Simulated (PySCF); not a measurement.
# C4H5F3O at 4 levels of theory: results, times and hardware

C4H5F3O (SMILES CC(=O)CC(F)(F)F) has 13 atoms, and is taken here as neutral and with spin multiplicity 1. An NMR calculation at the PBE0/pcSseg-2 level (358 basis functions) finished in 68 s in PySCF, on 1 thread of an Arm Neoverse V1. Every run below took under five minutes.

Neighbour distances: C–F 1.34 Å, C–O 1.20 Å, C–C 1.50 to 1.53 Å, C–H 1.09 Å. NMR calculations, run with PySCF 2.14.0 (with in-house routines). Settings: pcSseg-2 (358 functions); density fitting. Each one ran with 1 thread of an Arm Neoverse V1.
- KT3: 83 s; mean C shielding 79.9 ppm, mean H shielding 29.03 ppm, HOMO–LUMO gap 4.28 eV
- B97-2: 59 s; mean C shielding 78.5 ppm, mean H shielding 29.04 ppm, HOMO–LUMO gap 6.47 eV
- PBE0 (also field gradients and fields on a grid): 68 s; mean C shielding 77.5 ppm, mean H shielding 28.92 ppm, HOMO–LUMO gap 6.84 eV
- ωB97X-D: 78 s; mean C shielding 77.0 ppm, mean H shielding 29.05 ppm, HOMO–LUMO gap 10.64 eV

On like hardware and at like settings, ωB97X-D took about as long as KT3. No ratio to KT3 is drawn for PBE0, since the runs differ in settings.

Times are wall-clock times, each measured once on a host shared with other jobs, which makes it rough. The results hold for the settings shown, and need not be converged.
